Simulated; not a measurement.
# Timings for CH4Al2S: PBE, CCSD(T) and more

CH4Al2S has 8 atoms, and is taken here as neutral and with spin multiplicity 1. A run at the CCSD(T)/def2-TZVPP level (213 basis functions) finished in 66 s, on 2 threads of an Arm Neoverse V1.

Neighbour distances include: Al–S 2.15 to 2.32 Å, Al–Al 2.46 Å, Al–C 1.81 to 1.90 Å, Al–H 1.58 Å. No bond of normal length joins CH2Al2S and H2, which come within 2.32 Å. Single points, run with an electronic-structure code. Settings: def2-TZVPP (213 functions). Each run used 2 threads of an Arm Neoverse V1.
- PBE-D4: 2.9 s; energy −923.08345 hartree
- r²SCAN-D4: 7.0 s; energy −923.47359 hartree
- B3LYP-D4: 4.0 s; energy −923.64830 hartree
- PBE0-D4: 4.8 s; energy −923.16073 hartree, HOMO–LUMO gap 3.22 eV
- ωB97M-V: 16 s; energy −923.49392 hartree
- CCSD(T) (16 frozen orbitals): 66 s; energy −922.13614 hartree, correlation energy −0.58097 hartree

At the same numerical settings on the same kind of machine, r²SCAN-D4 took about 2.4 times as long as PBE-D4, ωB97M-V about 5.3 times and CCSD(T) about 23 times.

The CCSD(T) run was launched with `dft run in.yaml --threads 2 --pin off --events-out ev --progress --plain --max-ram 4352MiB`.

Times are wall-clock times, each measured once on a shared host, where other jobs can slow it. The program was a development build of December 2026, and later builds may differ in speed. Unless noted, its times include a search for a lower state from other starts. The results hold for the settings shown, and need not be converged.
